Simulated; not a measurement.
# The cost of calculations on Cd3Al

The system is a crystal of composition Cd3Al. A relaxation of cell and atoms at the r²SCAN level (4 atoms, 6×6×6 k mesh) needed 29 s, on 1 thread of a virtual AMD Turin (Zen 5). Every run below took under a minute.

Starting cell: 4 atoms, space group Fm-3m, edges of 4.278 Å, angles of 60°, 13.84 Å³ per atom. Relaxation of cell and atoms, computed with an electronic-structure code. Settings: plane waves to 500 eV with PAW; a 6×6×6 k mesh; no spin polarisation. r²SCAN took 29 s on 1 thread of a virtual AMD Turin (Zen 5). Result: relaxed volume 21.37 Å³/atom, no gap.

Starting cell: 4 atoms, space group Fm-3m, edges of 5.067 Å, angles of 60°, 22.99 Å³ per atom. Relaxation of cell and atoms, run with an electronic-structure code. Further output: fields on a grid. Settings: plane waves to 420 eV with PAW; a 12×12×12 k mesh; no spin polarisation. PBE took 43 s on 1 thread of an Arm Neoverse V1. Result: relaxed volume 22.37 Å³/atom, no gap.

The r²SCAN run was launched with `dft run input.yaml --threads 1 --pin off --max-ram 2560MiB --backend cpu --events-out ev --progress --plain --runs-dir out`.

Each time is the wall time of a single run on a host shared with other jobs, which makes it rough. The times of the program are those of a development build of December 2026. Results belong to these settings; their convergence is not shown here.
